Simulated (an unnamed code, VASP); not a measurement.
# How long does G₀W₀@PBE take for CsPbBr3?

The system is a crystal of composition CsPbBr3. A run at the G₀W₀@PBE level (5 atoms, 2×2×2 k mesh) took 8.7 s in the unnamed code, on one NVIDIA H100 GPU and 2 threads of an AMD EPYC 7R13 (Zen 3).

Cell: 5 atoms, space group Pm-3m, edges of 5.870 Å, angles of 90°, 40.45 Å³ per atom. Single points, computed with the unnamed code. Settings: no spin polarisation.

| Method | Basis | k mesh | Gap (eV) | Pressure (GPa) | Wall time | Hardware | Notes |
| --- | --- | --- | --- | --- | --- | --- | --- |
| PBE | PAW, 420 eV | 4×4×4 | 1.52 | 1.6 | 4.3 s | 2 threads, AMD EPYC 7R13 (Zen 3) | also forces, stress and bands on a path |
| r²SCAN | PAW, 500 eV | 4×4×4 | 1.89 | 0.9 | 4.3 s | 2 threads, AMD EPYC 7R13 (Zen 3) | also forces, stress and bands on a path |
| HSE06 | PAW, 420 eV | 4×4×4 | 2.11 | 1.1 | 36 s | 1 × NVIDIA H100 + 2 threads, AMD EPYC 7R13 (Zen 3) | also forces, stress, bands on a path and fields on a grid |
| PBE0 | PAW, 420 eV | 4×4×4 | 2.73 | 1.1 | 36 s | 1 × NVIDIA H100 + 2 threads, AMD EPYC 7R13 (Zen 3) | also forces, stress and bands on a path |
| G₀W₀@HSE06 | PAW, 420 eV | 2×2×2 | 2.82 | – | 22 s | 1 × NVIDIA H100 + 2 threads, AMD EPYC 7R13 (Zen 3) | 459 empty bands; screening to 100 eV; contour deformation |
| G₀W₀@PBE | PAW, 420 eV | 2×2×2 | 2.53 | – | 8.7 s | 1 × NVIDIA H100 + 2 threads, AMD EPYC 7R13 (Zen 3) | 1018 empty bands; screening to 170 eV; contour deformation |

No ratio to PBE is drawn for the higher levels, since the runs differ in hardware or settings. The gap is 0.59 eV wider with HSE06 than with PBE. The 2.82 eV of G₀W₀@HSE06 is a quasiparticle gap; its starting point has 2.19 eV.

Another cell: 5 atoms, space group Pm-3m, edges of 5.949 Å, angles of 90°, 42.10 Å³ per atom. Single points, computed with VASP 6.6.1. Settings: plane waves to 520 eV with PAW (Br, Cs_sv, Pb_d); a 2×2×2 k mesh; no spin polarisation. Hardware for each run: one NVIDIA H100 GPU and 1 MPI rank on an AMD EPYC 7R13 (Zen 3).

| Method | Gap (eV) | Pressure (GPa) | Notes |
| --- | --- | --- | --- |
| PBEsol | 1.50 | 0.4 |  |
| r²SCAN | 2.04 | 1.0 |  |
| HF | 8.02 | 3.0 | PRECFOCK = Fast; also fields on a grid |
| HSE06 | 2.38 | 1.3 | PRECFOCK = Fast |

From PBEsol to HSE06 the gap goes from 1.50 to 2.38 eV.

Starting cell: 5 atoms, space group Pm-3m, edges of 5.870 Å, angles of 90°, 40.45 Å³ per atom. Relaxations of cell and atoms, run with VASP 6.6.1. Settings: plane waves to 600 eV with PAW (Br, Cs_sv, Pb_d); a 5×5×5 k mesh; no spin polarisation. Each run used 1 MPI rank on an Intel Xeon Platinum 8259CL (Cascade Lake).

| Method | Relaxed volume (Å³/atom) | Gap (eV) |
| --- | --- | --- |
| LDA | 38.41 | 2.44 |
| r²SCAN | 41.81 | 3.05 |

The cell relaxes to 41.81 Å³ per atom with r²SCAN, against 38.41 with LDA.

Each step of the r²SCAN (VASP, relaxation) run was launched with `mpirun -np 1 vasp_std > vasp.out`.

Each time is the wall time of a single run on a shared host, where other jobs can slow it. Other jobs may have used the GPU too. The times of the unnamed code are those of a development build of December 2026. Gaps are read on the k mesh, which can miss the band edges. The results hold for the settings shown, and need not be converged.
